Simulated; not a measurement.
How long does r²SCAN take for C5H8FNO?

C5H8FNO (SMILES CC(=O)NC1CC1F) has 16 atoms, and is taken here as neutral and with spin multiplicity 1. A run at the r²SCAN-D4/def2-SVP level (152 basis functions) needed 2.5 s, on 4 threads of an Arm Neoverse V1. Every run below took under ten seconds.

Neighbour distances include: C–F 1.37 Å, C–O 1.21 Å, C–N 1.36 to 1.42 Å, C–C 1.50 to 1.51 Å. Single points, run with an electronic-structure code. Hardware for each run: 4 threads of an Arm Neoverse V1.

Method     Basis                     Energy (hartree)  Wall time  Notes
r²SCAN-D4  def2-SVP (152 functions)  −424.59995        2.5 s      no search from other starts
HF         STO-3G (48 functions)     −417.24715        0.22 s

No cost ratio is given, since the runs differ in settings.

The r²SCAN-D4/def2-SVP run was launched with:
    dft run input.yaml --threads 4 --pin off --max-ram 7830MiB --events-out events.jsonl --progress --plain --runs-dir runs

Times are wall-clock times, each measured once on a host shared with other jobs, which makes it rough. The program was a development build of December 2026, and later builds may differ in speed. Unless noted, its times include a search for a lower state from other starts. The results hold for the settings shown, and need not be converged.
